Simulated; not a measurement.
# Timings for CH4FGeIn: PBE0, CCSD(T) and more

CH4FGeIn has 8 atoms, and is taken here as neutral and with spin multiplicity 1. A run at the CCSD(T)/def2-SVP level (106 basis functions) took 16 s, on 2 threads of an Intel Xeon Platinum 8488C (Sapphire Rapids). Every run below took under a minute.

Neighbour distances include: In–Ge 2.79 Å, In–F 2.30 Å, Ge–F 1.93 Å, Ge–C 1.97 Å. Single points, run with an electronic-structure code. Settings: core potential. Each one ran with 2 threads of an Intel Xeon Platinum 8488C (Sapphire Rapids).

| Method | Basis | Energy (hartree) | Correlation energy (hartree) | HOMO–LUMO gap (eV) | Dipole (D) | Wall time | Notes |
| --- | --- | --- | --- | --- | --- | --- | --- |
| PBE0 | def2-TZVPD (223 functions) | −2407.20649 | – | 3.80 | 2.19 | 10 s | also forces |
| MP2 | def2-TZVPP (216 functions) | −2405.28194 | −0.95722 | – | – | 7.8 s | 15 frozen orbitals |
| CCSD(T) | def2-SVP (106 functions) | −2404.56416 | −0.67902 | – | – | 16 s | 15 frozen orbitals |

No ratio to PBE0/def2-TZVPD is drawn for MP2/def2-TZVPP or CCSD(T)/def2-SVP, since the runs differ in settings.

The CCSD(T)/def2-SVP run was launched with `dft run input.yaml --threads 2 --pin off --max-ram 4350MiB --events-out events.jsonl --progress --plain --runs-dir runs`.

Times are wall-clock times, each measured once on a host shared with other jobs, which makes it rough. The times of the program are those of a development build of December 2026. Unless noted, its times include a search for a lower state from other starts. The results hold for the settings shown, and need not be converged.
